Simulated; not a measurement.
# What PBE and B3LYP cost for C2H6O3

C2H6O3 (SMILES O.O=CCO) has 11 atoms, and is taken here as neutral and with spin multiplicity 1. A geometry optimisation at the B3LYP-D4/def2-TZVPP level (239 basis functions) needed 83 s, on 4 threads of an Arm Neoverse N1. Every run below took under five minutes.

Neighbour distances at the start: C–O 1.22 to 1.38 Å, C–C 1.51 Å, O–H 0.98 to 1.00 Å, C–H 1.12 to 1.13 Å. No bond of normal length joins H2O and C2H4O2, which come within 1.72 Å. Geometry optimisations, computed with an electronic-structure code.

| Method | Basis | Energy (hartree) | Dipole (D) | Wall time | Hardware |
| --- | --- | --- | --- | --- | --- |
| PBE-D4 | def2-SVP (100 functions) | −304.91395 | 1.51 | 6.4 s | 4 threads, Intel Xeon Platinum 8375C (Ice Lake) |
| r²SCAN-D4 | def2-TZVPP (239 functions) | −305.45907 | 1.26 | 83 s | 4 threads, Arm Neoverse N1 |
| HF | 6-31G* (87 functions) | −303.78650 | 1.49 | 11 s | 4 threads, Intel Xeon Platinum 8375C (Ice Lake) |
| B3LYP-D4 | def2-TZVPP (239 functions) | −305.63480 | 1.30 | 83 s | 4 threads, Arm Neoverse N1 |
| PBE0-D4 | def2-TZVPP (239 functions) | −305.28572 | 1.35 | 34 s | 4 threads, AMD EPYC 9R14 (Zen 4) |

No ratio to PBE-D4/def2-SVP is drawn for r²SCAN-D4/def2-TZVPP, B3LYP-D4/def2-TZVPP or PBE0-D4/def2-TZVPP, since the runs differ in hardware and settings.

The B3LYP-D4/def2-TZVPP run was launched with `dft run input.yaml --threads 4 --pin off --max-ram 10240MiB --backend cpu --events-out ev --progress --plain --runs-dir out`.

Each time is the wall time of a single run on a host shared with other jobs, which makes it rough. The program was a development build of December 2026, and later builds may differ in speed. Unless noted, its times include a search for a lower state from other starts. The results hold for the settings shown, and need not be converged.
